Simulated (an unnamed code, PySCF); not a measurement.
MP2 for CH7B2OP

CH7B2OP (SMILES BCOBP) has 12 atoms, and is taken here as neutral and with spin multiplicity 1. A run at the MP2/cc-pVQZ level (489 basis functions) finished in the unnamed code, on 4 threads of an Arm Neoverse V1.

Neighbour distances include: B–P 1.91 Å, C–O 1.42 Å, B–O 1.32 Å, B–C 1.57 Å. Single points with forces, run with PySCF 2.14.0. Each run used 1 thread of an Intel Xeon at 2.7 GHz.

Method  Basis                      Energy (hartree)  HOMO–LUMO gap (eV)  Dipole (D)  Wall time  Notes
SVWN5   def2-TZVP (203 functions)  −505.88899        2.84                2.47        4.2 min
HF      def2-SVP (109 functions)   −506.68599        11.46               2.85        13 s
B3LYP   6-31G* (93 functions)      −508.59772        4.86                2.77        51 s       Cartesian functions
PBE0    def2-SVP (109 functions)   −508.01908        5.13                2.70        46 s

On like hardware and at like settings, PBE0/def2-SVP took about 3.5 times as long as HF/def2-SVP. No ratio to HF/def2-SVP is drawn for B3LYP/6-31G*, since the runs differ in settings.

The geometry is the same as above. Single point, computed with the unnamed code. Settings: cc-pVQZ (489 functions), MP2 (9 frozen orbitals) on 4 threads of an Arm Neoverse V1. Result: energy −507.82440 hartree, correlation energy −0.81467 hartree.

The MP2/cc-pVQZ run was launched with:
    dft run input.yaml --threads 4 --pin off --max-ram 10800MiB --backend cpu --events-out ev --progress --plain --runs-dir out

Each time is the wall time of a single run on a host shared with other jobs, which makes it rough. The unnamed code was a development build of December 2026. The results hold for the settings shown, and need not be converged.
